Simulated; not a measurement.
BSi3H6Cl: results and run times by method

BSi3H6Cl (SMILES [SiH4].[SiH]#[Si]BCl) has 11 atoms, and is taken here as neutral and with spin multiplicity 1. A run at the r²SCAN-D4/def2-SVP level (116 basis functions) needed 2.4 s, on 2 threads of an Intel Xeon Platinum 8259CL (Cascade Lake). Every run below took under ten seconds.

Neighbour distances include: Si–Si 2.21 Å, B–Cl 1.79 Å, B–Si 1.88 Å, Si–H 1.45 to 1.52 Å. No bond of normal length joins BSi2H2Cl and SiH4, which come within 2.97 Å. Single points, run with an electronic-structure code. Each one ran with 2 threads of an Intel Xeon Platinum 8259CL (Cascade Lake).

Method     Basis                     Energy (hartree)  HOMO–LUMO gap (eV)  Wall time  Notes
r²SCAN-D4  def2-SVP (116 functions)  −1356.46211       1.93                2.4 s      no search from other starts
HF         STO-3G (47 functions)     −1339.10312       –                   0.42 s

No cost ratio is given, since the runs differ in settings.

The r²SCAN-D4/def2-SVP run was launched with:
    dft run input.yaml --threads 2 --pin off --max-ram 4350MiB --events-out events.jsonl --progress --plain --runs-dir runs

Each time is the wall time of a single run on a host shared with other jobs, which makes it rough. The times of the program are those of a development build of December 2026. Unless noted, its times include a search for a lower state from other starts. Results belong to these settings; their convergence is not shown here.
